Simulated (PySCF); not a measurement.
[The picture that belongs here is missing.]

*C2H4O, SMILES `CC=O`. Localised orbitals (occupied); each surface holds about 85 % of the orbital's density.*

Computed with PySCF, HF/def2-SVP, geometry: GFN2-xTB.

Coordinates in Å:

```
C1       1.1641   -0.1469    0.0003
C2      -0.2319    0.3885    0.0001
O3      -1.2319   -0.2700   -0.0001
H4       1.6900    0.2246    0.8771
H5       1.1611   -1.2335    0.0013
H6       1.6888    0.2223   -0.8800
H7      -0.2783    1.4967    0.0001
```

What does each orbital represent in a Lewis picture?

By panel:
- A: lone pair on O3 (sp2-type) (O3 97 %; −18.9 eV)
- B: bent (banana) bond O3–C2 (O3 64 %, C2 36 %; −23.3 eV)
- C: σ bond C1–C2 (C1 50 %, C2 49 %; −20.7 eV)

Which localisation scheme gives orbitals like these: Pipek–Mezey, IBO or Foster–Boys?

Foster–Boys: it mixes σ and π into equivalent bent bonds, while the other two keep them apart.

How do all the valence pairs divide up?

9 pairs: 5 σ bonds, 2 bent bonds and 2 lone pairs.
